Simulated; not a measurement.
C4H8AlN at 8 levels of theory: results, times and hardware

C4H8AlN (SMILES C=C(C)[C](=N)[AlH2]) has 14 atoms, and is taken here as neutral and with spin multiplicity 1. A run at the CCSD(T)/def2-TZVPP level (309 basis functions) finished in 7.8 min, on 4 threads of an Intel Xeon Platinum 8375C (Ice Lake). Every run below took under ten minutes.

Neighbour distances include: Al–C 1.99 Å, C–N 1.28 Å, C–C 1.33 to 1.50 Å, Al–H 1.59 Å. Single points, computed with an electronic-structure code. Each one ran with 4 threads of an Intel Xeon Platinum 8375C (Ice Lake).

Method     Basis                       Energy (hartree)  Correlation energy (hartree)  HOMO–LUMO gap (eV)  Dipole (D)  Wall time  Notes
PBE-D4     def2-TZVPP (309 functions)  −454.03505        –                             2.41                1.49        4.9 s      also forces
r²SCAN-D4  def2-TZVPP (309 functions)  −454.28851        –                             2.81                1.57        8.0 s      also forces
B3LYP-D4   def2-TZVPP (309 functions)  −454.49554        –                             4.19                1.64        6.0 s      also forces
PBE0-D4    def2-TZVPP (309 functions)  −454.07693        –                             4.60                –           4.7 s
ωB97X-V    def2-TZVPP (309 functions)  −454.34014        –                             8.98                –           8.5 s
B2PLYP     def2-TZVPP (309 functions)  −454.13812        –                             –                   –           7.5 s      10 frozen orbitals
MP2        def2-QZVPP (595 functions)  −453.53626        −0.99844                      –                   –           36 s       10 frozen orbitals
CCSD(T)    def2-TZVPP (309 functions)  −453.55331        −1.03200                      –                   –           7.8 min    10 frozen orbitals

With matching settings and hardware, r²SCAN-D4/def2-TZVPP took about 1.6 times as long as PBE-D4/def2-TZVPP, and B3LYP-D4/def2-TZVPP about 1.2 times. No ratio to PBE-D4/def2-TZVPP is drawn for the other higher levels, since the runs differ in settings.

The CCSD(T)/def2-TZVPP run was launched with:
    dft run in.yaml --threads 4 --pin off --events-out ev --progress --plain --max-ram 10444MiB

Times are wall-clock times, each measured once on a shared host, where other jobs can slow it. The program was a development build of December 2026, and later builds may differ in speed. Unless noted, its times include a search for a lower state from other starts. Results belong to these settings; their convergence is not shown here.
